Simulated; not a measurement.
# Zn6O7: results and run times by method

Zn6O7 has 13 atoms, and is taken here with a charge of −1 and with spin multiplicity 2. A run at the PBE0-D4/def2-SVP level (284 basis functions) needed 36 s, on 6 threads of an Arm Neoverse V1.

Neighbour distances: Zn–Zn 2.67 to 2.93 Å, Zn–O 1.82 to 2.19 Å, O–O 1.50 Å. Single points, run with an electronic-structure code. Settings: def2-SVP (284 functions); unrestricted; no search from other starts. Each run used 6 threads of an Arm Neoverse V1.

| Method | Energy (hartree) | Wall time | Notes |
| --- | --- | --- | --- |
| PBE-D4 | −11199.08293 | 15 s | started from an earlier run |
| PBE0-D4 | −11199.18403 | 36 s |  |

No ratio is drawn from the two times, since the runs differ in settings. The highest filled level lies above zero in at least one run, where the extra charge is then held only by the finite basis.

The PBE0-D4 run was launched with `dft run in.yaml --threads 6 --pin off --events-out ev --progress --plain --max-ram 7833MiB`.

Times are wall-clock times, each measured once on a shared host, where other jobs can slow it. The program was a development build of December 2026, and later builds may differ in speed. Results belong to these settings; their convergence is not shown here.
